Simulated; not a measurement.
The cost of calculations on Si3H6O2F2

Si3H6O2F2 has 13 atoms, and is taken here as neutral and with spin multiplicity 1. A run at the CCSD(T)/def2-TZVPP level (334 basis functions) took 10 s, on one NVIDIA H100 GPU and 4 threads of an AMD EPYC 7R13 (Zen 3). Every run below took under a minute.

Neighbour distances: Si–F 1.58 Å, Si–O 1.60 to 1.64 Å, Si–H 1.48 Å. The geometry need not be a minimum. Single points, run with an electronic-structure code. Each one ran with one NVIDIA H100 GPU and 4 threads of an AMD EPYC 7R13 (Zen 3).

Method     Basis                       Energy (hartree)  Correlation energy (hartree)  HOMO–LUMO gap (eV)  Wall time  Notes
BLYP-D4    def2-TZVPP (334 functions)  −1222.70919       –                             –                   4.6 s
PBE-D4     def2-TZVPP (334 functions)  −1221.92904       –                             –                   4.6 s
B97M-V     def2-TZVPP (334 functions)  −1222.40376       –                             –                   6.0 s
r²SCAN-D4  def2-TZVPP (334 functions)  −1222.51345       –                             –                   4.6 s
B3LYP-D4   def2-TZVPP (334 functions)  −1222.82904       –                             –                   4.6 s
PBE0-D4    def2-TZVPP (334 functions)  −1222.02429       –                             8.91                6.0 s
ωB97M-V    def2-TZVPP (334 functions)  −1222.58863       –                             –                   6.0 s
B2PLYP     def2-TZVPP (334 functions)  −1222.18970       –                             –                   3.1 s      19 frozen orbitals
MP2        def2-QZVPP (618 functions)  −1220.93594       −1.42971                      –                   4.7 s      19 frozen orbitals
RPA@PBE    def2-TZVPP (334 functions)  −1221.46464       −2.10536                      –                   7.0 s      19 frozen orbitals
CCSD(T)    def2-TZVPP (334 functions)  −1220.86020       −1.40103                      –                   10 s       19 frozen orbitals

No ratio to PBE-D4/def2-TZVPP is drawn for the higher levels, because of different settings or a GPU on a shared host.

The CCSD(T)/def2-TZVPP run was launched with:
    dft run in.yaml --threads 4 --pin off --events-out ev --progress --plain --max-ram 66560MiB --backend cuda --devices 0, --max-vram 37GiB

Each time is the wall time of a single run on a shared host, where other jobs can slow it. Other jobs may have used the GPU too. The times of the program are those of a development build of December 2026. Unless noted, its times include a search for a lower state from other starts. The results hold for the settings shown, and need not be converged.
